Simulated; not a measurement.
# CH4CaGeSi at 2 levels of theory: results, times and hardware

CH4CaGeSi has 8 atoms, and is taken here as neutral and with spin multiplicity 1. A run at the r²SCAN-D4/def2-SVP level (108 basis functions) took 3.6 s, on 2 threads of an Arm Neoverse V1.

Neighbour distances include: Ca–Ge 2.87 Å, Ge–C 2.00 Å, Ca–Si 2.84 Å, Si–C 1.75 Å. Single points, run with an electronic-structure code. Each one ran with 2 threads of an Arm Neoverse V1.

| Method | Basis | Energy (hartree) | Wall time | Notes |
| --- | --- | --- | --- | --- |
| r²SCAN-D4 | def2-SVP (108 functions) | −3083.86334 | 3.6 s | no search from other starts |
| HF | STO-3G (49 functions) | −3046.72484 | 0.32 s |  |

No ratio is drawn from the two times, since the runs differ in settings.

The r²SCAN-D4/def2-SVP run was launched with `dft run input.yaml --threads 2 --pin off --max-ram 4350MiB --events-out events.jsonl --progress --plain --runs-dir runs`.

Times are wall-clock times, each measured once on a host shared with other jobs, which makes it rough. The program was a development build of December 2026, and later builds may differ in speed. Unless noted, its times include a search for a lower state from other starts. Results belong to these settings; their convergence is not shown here.
